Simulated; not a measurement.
# The cost of calculations on Na2Br2

Na2Br2 has 4 atoms, and is taken here as neutral and with spin multiplicity 3, which need not be its ground state. A run at the RPA@PBE/def2-TZVP level (160 basis functions) needed 3.5 s, on 4 threads of an Intel Xeon Platinum 8581C (Emerald Rapids), building on an earlier run. Every run below took under a minute.

Neighbour distances: Br–Br 2.97 Å, Na–Br 2.87 Å. Single points, run with an electronic-structure code. Settings: unrestricted; no search from other starts. Hardware for each run: 4 threads of an Intel Xeon Platinum 8581C (Emerald Rapids).

| Method | Basis | Energy (hartree) | Correlation energy (hartree) | Wall time | Notes |
| --- | --- | --- | --- | --- | --- |
| BLYP-D4 | def2-TZVP (160 functions) | −5473.03754 | – | 2.1 s | started from an earlier run |
| PBE-D4 | def2-TZVP (160 functions) | −5471.97321 | – | 1.8 s | started from an earlier run |
| B97M-V | def2-TZVP (160 functions) | −5471.97157 | – | 9.0 s | started from an earlier run |
| r²SCAN-D4 | def2-TZVP (160 functions) | −5472.88381 | – | 5.0 s | started from an earlier run |
| HF | STO-3G (54 functions) | −5408.89912 | – | 0.45 s |  |
| PBE0-D4 | def2-TZVP (160 functions) | −5472.17317 | – | 3.5 s | started from an earlier run |
| ωB97M-V | def2-TZVP (160 functions) | −5472.63607 | – | 10 s | started from an earlier run |
| ωB97X-V | def2-TZVP (160 functions) | −5472.40815 | – | 15 s | started from an earlier run |
| B2PLYP | def2-TZVP (160 functions) | −5472.06014 | – | 5.5 s | 20 frozen orbitals; started from an earlier run |
| MP2 | def2-TZVP (160 functions) | −5469.50074 | −0.88705 | 5.5 s | 20 frozen orbitals; started from an earlier run |
| RPA@PBE | def2-TZVP (160 functions) | −5469.92219 | −1.35033 | 3.5 s | 20 frozen orbitals; started from an earlier run |

No ratio to PBE-D4/def2-TZVP is drawn for the higher levels, because of a start from an earlier run.

The RPA@PBE/def2-TZVP run was launched with `dft run in.yaml --threads 4 --pin off --events-out ev --progress --plain --max-ram 3916MiB`.

Each time is the wall time of a single run on a shared host, where other jobs can slow it. The program was a development build of December 2026, and later builds may differ in speed. The results hold for the settings shown, and need not be converged.
